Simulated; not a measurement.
# RuSi7O16 at 3 levels of theory: results, times and hardware

The system is a supercell of composition RuSi7O16 with a charge of −1 per cell. A run at the HSE06 level (24 atoms, 1×1×1 shifted k mesh) took 13 s, on 8 threads of an AMD EPYC 9R45 (Zen 5), building on an earlier run.

Cell: 24 atoms, edges of 8.726, 8.726 and 7.186 Å, angles of 65.7°, 65.7° and 48.6°, 15.27 Å³ per atom. Single points with forces, computed with an electronic-structure code. Settings: a 1×1×1 shifted k mesh; spin-polarised; total moment held.

| Method | Basis | Gap (eV) | Largest force (eV/Å) | Net moment (μB) | Wall time | Hardware | Notes |
| --- | --- | --- | --- | --- | --- | --- | --- |
| PBE | PAW (an earlier set), 550 eV | 0.94 | 0.011 | 3.00 | 8.7 s | 1 × NVIDIA H100 + 2 threads, AMD EPYC 7R13 (Zen 3) |  |
| r²SCAN | PAW (an earlier set), 500 eV | 1.55 | 0.447 | 3.00 | 7.5 s | 1 × NVIDIA H100 + 2 threads, AMD EPYC 7R13 (Zen 3) |  |
| HSE06 | PAW (an earlier set), 420 eV | 3.04 | 0.601 | 3.00 | 13 s | 8 threads, AMD EPYC 9R45 (Zen 5) | started from an earlier run; also populations, field gradients and analysis of states |
| HSE06 | PAW (an earlier set), 420 eV | 3.04 | 0.601 | 3.00 | 46 s | 1 × NVIDIA H100 + 2 threads, AMD EPYC 7R13 (Zen 3) | started from an earlier run; also populations, field gradients and analysis of states |

No ratio to PBE is drawn for r²SCAN, HSE06 (CPU) or HSE06 (GPU), since the runs differ in hardware or settings.

The HSE06 (CPU) run was launched with `dft run input.yaml --threads 8 --pin off --max-ram 19783MiB --backend cpu --events-out ev --progress --plain --runs-dir out`.

Each time is the wall time of a single run on a shared host, where other jobs can slow it. Other jobs may have used the GPU too. The times of the program are those of a development build of December 2026. With spin, its times can include a search for a lower state. Gaps lie between the cell's highest filled and lowest empty level on the k mesh. The 1×1×1 mesh is coarse, and a denser one would cost more. Results belong to these settings; their convergence is not shown here.
